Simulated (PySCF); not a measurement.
# CH5FSi: results and run times by method

The system is CH5FSi in a periodic box. A run at the G₀W₀@PBE0 level (8 atoms, 1×1×1 k mesh) needed 45 s in PySCF, on 2 threads of an Intel Xeon at 2.7 GHz, building on an earlier run. Every run below took under a minute.

Cell: 8 atoms, edges of 13.000 Å, angles of 90°. Single points, computed with PySCF 2.14.0. Settings: Gaussian basis pob-tzvp-rev2 (all-electron); a 1×1×1 k mesh; no spin polarisation; integrals read from an earlier run. Each run used 2 threads of an Intel Xeon at 2.7 GHz.

| Method | Gap (eV) | Correlation energy (eV/atom) | Wall time | Notes |
| --- | --- | --- | --- | --- |
| RPA@PBE | – | −2.567 | 49 s | 7 frozen bands; time includes a second solve with a finite-size correction |
| G₀W₀@PBE0 | 15.45 | – | 45 s | 7 frozen bands |

No cost ratio is given, because of a start from an earlier run. The 15.45 eV of G₀W₀@PBE0 is a quasiparticle gap; its starting point has 10.70 eV.

The G₀W₀@PBE0 run was launched with `OMP_NUM_THREADS=2 python -u run.py > log`.

Times are wall-clock times, each measured once on a shared host, where other jobs can slow it. Gaps lie between the cell's highest filled and lowest empty level on the k mesh. Results belong to these settings; their convergence is not shown here.
